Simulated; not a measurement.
# What PBE and BHLYP cost for SnSi4N2H14

SnSi4N2H14 has 21 atoms, and is taken here with a charge of −1 and with spin multiplicity 2. A run at the BHLYP-D3(BJ)-ATM/def2-TZVPD level (428 basis functions) took 10 s, on one NVIDIA H100 GPU and 4 threads of an AMD EPYC 7R13 (Zen 3).

Neighbour distances: Sn–N 2.03 Å, Si–N 1.73 Å, Sn–H 1.70 Å, Si–H 1.49 Å. Single points with forces, computed with an electronic-structure code. Settings: core potential. Each one ran with 4 threads of an AMD EPYC 7R13 (Zen 3).

| Method | Basis | Energy (hartree) | Wall time | Notes |
| --- | --- | --- | --- | --- |
| PBE-D3(BJ) | def2-mTZVPP (262 functions) | −1489.54644 | 25 s | unrestricted |
| PBEsol | def2-SVP (196 functions) | −1486.12899 | 32 s | restricted open-shell |

No ratio is drawn from the two times, since the runs differ in settings.

Another geometry was used too. Neighbour distances: Sn–N 2.14 Å, Si–N 1.81 to 1.82 Å, Sn–H 1.79 Å, Si–H 1.56 Å. The geometry need not be a minimum. Single point, computed with an electronic-structure code. Settings: def2-TZVPD (428 functions); unrestricted; core potential. BHLYP-D3(BJ)-ATM took 10 s on one NVIDIA H100 GPU and 4 threads of an AMD EPYC 7R13 (Zen 3). Result: energy −1490.19778 hartree.

The BHLYP-D3(BJ)-ATM/def2-TZVPD run was launched with `dft run in.yaml --threads 4 --pin off --events-out ev --progress --plain --max-ram 41984MiB --backend cuda --devices 0, --max-vram 37GiB`.

Times are wall-clock times, each measured once on a shared host, where other jobs can slow it. Other jobs may have used the GPU too. The times of the program are those of a development build of December 2026. Unless noted, its times include a search for a lower state from other starts. The results hold for the settings shown, and need not be converged.
